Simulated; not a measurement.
# How long does RPA@PBE take for BCl3?

BCl3 has 4 atoms, and is taken here with a charge of −1 and with spin multiplicity 2. A run at the RPA@PBE/def2-TZVP level (142 basis functions) needed 6.3 s, on 1 thread of an Arm Neoverse V2.

Neighbour distances: B–Cl 1.88 Å. Single points, run with an electronic-structure code. Settings: def2-TZVP (142 functions); unrestricted. Hardware for each run: 1 thread of an Arm Neoverse V2.

| Method | Energy (hartree) | Correlation energy (hartree) | Wall time | Notes |
| --- | --- | --- | --- | --- |
| PBE | −1405.03423 | – | 4.8 s |  |
| SVWN5 | −1400.92298 | – | 2.4 s |  |
| r²SCAN | −1405.53531 | – | 11 s |  |
| HF | −1403.35340 | – | 4.2 s |  |
| B3LYP | −1405.68128 | – | 7.2 s |  |
| PBE0-D4 | −1405.15464 | – | 6.0 s |  |
| ωB97M-V | −1405.55699 | – | 23 s |  |
| B2PLYP | −1405.21706 | – | 8.7 s | 16 frozen orbitals |
| MP2 | −1404.00891 | −0.65551 | 3.9 s | 16 frozen orbitals |
| RPA@PBE | −1404.38749 | −1.07921 | 6.3 s | 16 frozen orbitals |

No ratio to PBE is drawn for the higher levels, because of searches for a lower state.

The RPA@PBE run was launched with `dft run molecule.yaml --threads 1 --pin off --max-ram 3480MiB --events-out events.jsonl --progress --plain --runs-dir runs`.

Each time is the wall time of a single run on a host shared with other jobs, which makes it rough. The times of the program are those of a development build of December 2026. Unless noted, its times include a search for a lower state from other starts. Results belong to these settings; their convergence is not shown here.
